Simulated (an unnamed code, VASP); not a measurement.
# BiBr3: results and run times by method

The system is a crystal of composition BiBr3.

Cell: 4 atoms, space group Fm-3m, edges of 5.312 Å, angles of 60°, 26.50 Å³ per atom. Single points with forces and stress, run with the unnamed code. Settings: no spin polarisation. Each one ran with 2 threads of an Arm Neoverse V1.

| Method | Basis | k mesh | Gap (eV) | Pressure (GPa) | Notes |
| --- | --- | --- | --- | --- | --- |
| PBE | PAW, 420 eV | 8×8×8 | 0.40 | 0.0 |  |
| r²SCAN | PAW, 500 eV | 8×8×8 | 0.61 | −0.8 | also populations and fields on a grid |
| HSE06 | PAW, 420 eV | 4×4×4 | 0.91 | −1.9 | also populations and fields on a grid |

No ratio to PBE is drawn for r²SCAN or HSE06, since the runs differ in settings.

The cell is the same as above. Single points, computed with VASP 6.6.1. Settings: no spin polarisation. Hardware for each run: 1 MPI rank on an Intel Xeon.

| Method | Basis | k mesh | Gap (eV) | Pressure (GPa) | Wall time | Notes |
| --- | --- | --- | --- | --- | --- | --- |
| PBE | PAW (Bi_d, Br), 500 eV | 8×8×8 | 0.40 | 0.0 | 69 s |  |
| r²SCAN | PAW (Bi_d, Br), 550 eV | 8×8×8 | 0.61 | −0.8 | 4.2 min | also fields on a grid |
| HSE06 | PAW (Bi_d, Br), 400 eV | 4×4×4 | 0.91 | −2.0 | 31 min |  |

No ratio to PBE is drawn for r²SCAN or HSE06, since the runs differ in settings. The times of r²SCAN and HSE06 include a first step with PBE, which took 65 s and 14 s.

Starting cell: 4 atoms, space group Fm-3m, edges of 5.198 Å, angles of 60°, 24.83 Å³ per atom. Relaxation of cell and atoms, computed with VASP 6.6.1. Settings: plane waves to 550 eV with PAW (Bi_d, Br); a 6×6×6 k mesh; no spin polarisation. r²SCAN+rVV10 took 11 min with 1 MPI rank on an AMD EPYC (Zen 5). Result: relaxed volume 25.64 Å³/atom, gap 0.64 eV.

The time of r²SCAN+rVV10 includes a first relaxation with PBE, which took 67 s.

The HSE06 (unnamed code) run was launched with `dft run input.yaml --threads 2 --pin off --max-ram 2662MiB --backend cpu --events-out ev --progress --plain --runs-dir out`.

Each time is the wall time of a single run on a shared host, where other jobs can slow it. The unnamed code was a development build of December 2026. Gaps are read on the k mesh, which can miss the band edges. The results hold for the settings shown, and need not be converged.
